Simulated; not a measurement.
# Timings for Al2SiH4ClF: HF and r²SCAN

Al2SiH4ClF has 9 atoms, and is taken here as neutral and with spin multiplicity 1. A run at the r²SCAN-D4/def2-SVP level (106 basis functions) needed 2.2 s, on 1 thread of an Intel Xeon 6975P-C (Granite Rapids). Every run below took under ten seconds.

Neighbour distances include: Al–Cl 2.03 Å, Al–Si 2.53 to 2.60 Å, Al–Al 2.94 Å, Al–F 1.78 to 1.81 Å. Single points, run with an electronic-structure code. Hardware for each run: 1 thread of an Intel Xeon 6975P-C (Granite Rapids).
- r²SCAN-D4 (def2-SVP, 106 functions; no search from other starts): 2.2 s; energy −1336.25242 hartree, HOMO–LUMO gap 1.87 eV
- HF (STO-3G, 45 functions): 0.46 s; energy −1318.64994 hartree

No ratio is drawn from the two times, since the runs differ in settings.

The r²SCAN-D4/def2-SVP run was launched with `dft run input.yaml --threads 1 --pin off --max-ram 2610MiB --events-out events.jsonl --progress --plain --runs-dir runs`.

Each time is the wall time of a single run on a host shared with other jobs, which makes it rough. The times of the program are those of a development build of December 2026. Unless noted, its times include a search for a lower state from other starts. Results belong to these settings; their convergence is not shown here.
